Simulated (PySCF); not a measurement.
# How long does PBE0 take for C5H6FN?

C5H6FN (SMILES C=C(CF)CC#N) has 13 atoms, and is taken here as neutral and with spin multiplicity 1. An NMR calculation at the PBE0/pcSseg-1 level (149 basis functions) finished in 13 s in PySCF, on 1 thread of an Arm Neoverse V2.

Neighbour distances: C–F 1.38 Å, C–N 1.14 Å, C–C 1.32 to 1.51 Å, C–H 1.08 to 1.10 Å. NMR calculations, run with PySCF 2.14.0 (with in-house routines). Settings: pcSseg-1 (149 functions); density fitting. Hardware for each run: 1 thread of an Arm Neoverse V2.
- CAM-B3LYP: 15 s; mean C shielding 82.8 ppm, mean H shielding 27.11 ppm, HOMO–LUMO gap 10.28 eV
- PBE0 (also field gradients): 13 s; mean C shielding 86.2 ppm, mean H shielding 27.00 ppm, HOMO–LUMO gap 7.74 eV

No ratio is drawn from the two times, since the runs differ in settings.

Each time is the wall time of a single run on a host shared with other jobs, which makes it rough. Results belong to these settings; their convergence is not shown here.
